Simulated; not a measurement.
# How long does r²SCAN take for Zn4Te3O?

The system is a crystal of composition Zn4Te3O. A run at the r²SCAN level (8 atoms, 6×6×6 k mesh) finished in 38 s, on 2 threads of an Arm Neoverse V2. Every run below took under a minute.

Cell: 8 atoms, space group I-42m, edges of 6.918 Å, angles of 130.8°, 130.8° and 72.2°, 23.21 Å³ per atom. Single points with forces, stress and bands on a path, run with an electronic-structure code. Settings: a 6×6×6 k mesh; no spin polarisation. Each one ran with 2 threads of an Arm Neoverse V2.
- PBE (plane waves to 420 eV with PAW): 18 s; gap 0.40 eV, pressure 2.0 GPa, largest force 0.085 eV/Å
- r²SCAN (plane waves to 500 eV with PAW): 38 s; gap 0.81 eV, pressure 0.0 GPa, largest force 0.004 eV/Å

No cost ratio is given, since the runs differ in settings.

The r²SCAN run was launched with `dft run input.yaml --threads 2 --pin off --max-ram 3686MiB --backend cpu --events-out ev --progress --plain --runs-dir out`.

Times are wall-clock times, each measured once on a host shared with other jobs, which makes it rough. The program was a development build of December 2026, and later builds may differ in speed. Gaps are read on the k mesh, which can miss the band edges. The results hold for the settings shown, and need not be converged.
